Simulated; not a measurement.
# Ga3P2: results and run times by method

Ga3P2 has 5 atoms, and is taken here with a charge of −1 and with spin multiplicity 3, which need not be its ground state. A run at the PBE0-D4/def2-TZVPD level (248 basis functions) needed 1.7 min, on 4 threads of an Arm Neoverse V2. Every run below took under five minutes.

Neighbour distances: Ga–Ga 2.77 Å, Ga–P 2.41 to 2.78 Å, P–P 2.13 Å. Single points, computed with an electronic-structure code. Settings: def2-TZVPD (248 functions); unrestricted; no search from other starts. Hardware for each run: 4 threads of an Arm Neoverse V2.
- PBE-D4 (started from an earlier run): 22 s; energy −6456.24968 hartree
- r²SCAN-D4 (started from an earlier run): 58 s; energy −6457.32588 hartree
- PBE0-D4: 1.7 min; energy −6456.40052 hartree

No ratio to PBE-D4 is drawn for r²SCAN-D4 or PBE0-D4, because of different settings or a start from an earlier run. The highest filled level lies above zero in at least one run, where the extra charge is then held only by the finite basis.

The PBE0-D4 run was launched with `dft run in.yaml --threads 4 --pin off --events-out ev --progress --plain --max-ram 4787MiB`.

Each time is the wall time of a single run on a host shared with other jobs, which makes it rough. The program was a development build of December 2026, and later builds may differ in speed. Results belong to these settings; their convergence is not shown here.
